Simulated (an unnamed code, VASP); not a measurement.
PbTeBr6: results and run times by method

The system is a crystal of composition PbTeBr6. A relaxation of cell and atoms at the r²SCAN+rVV10 level (8 atoms, 4×4×4 k mesh) took 96 min in VASP, with 1 MPI rank on an Intel Xeon (Emerald Rapids).

Starting cell: 8 atoms, space group R-3, edges of 7.569 Å, angles of 54.2°, 33.12 Å³ per atom. Relaxation of cell and atoms, run with VASP 6.6.1. Settings: plane waves to 550 eV with PAW (Br, Pb_d, Te); a 4×4×4 k mesh; no spin polarisation. r²SCAN+rVV10 took 96 min with 1 MPI rank on an Intel Xeon (Emerald Rapids). Result: relaxed volume 33.33 Å³/atom, gap 1.57 eV.

The time of r²SCAN+rVV10 includes a first relaxation with PBE, which took 21 min.

Starting cell: 8 atoms, space group R-3, edges of 7.585 Å, angles of 58.1°, 36.92 Å³ per atom. Relaxation of cell and atoms, run with the unnamed code. Settings: plane waves to 420 eV with PAW; a 4×4×4 k mesh; no spin polarisation; PBEsol. Result: relaxed volume 33.12 Å³/atom, gap 1.29 eV.

Each step of the r²SCAN+rVV10 run was launched with:
    mpirun -np 1 vasp_std > vasp.out

Times are wall-clock times, each measured once on a host shared with other jobs, which makes it rough. Gaps are read on the k mesh, which can miss the band edges. Results belong to these settings; their convergence is not shown here.
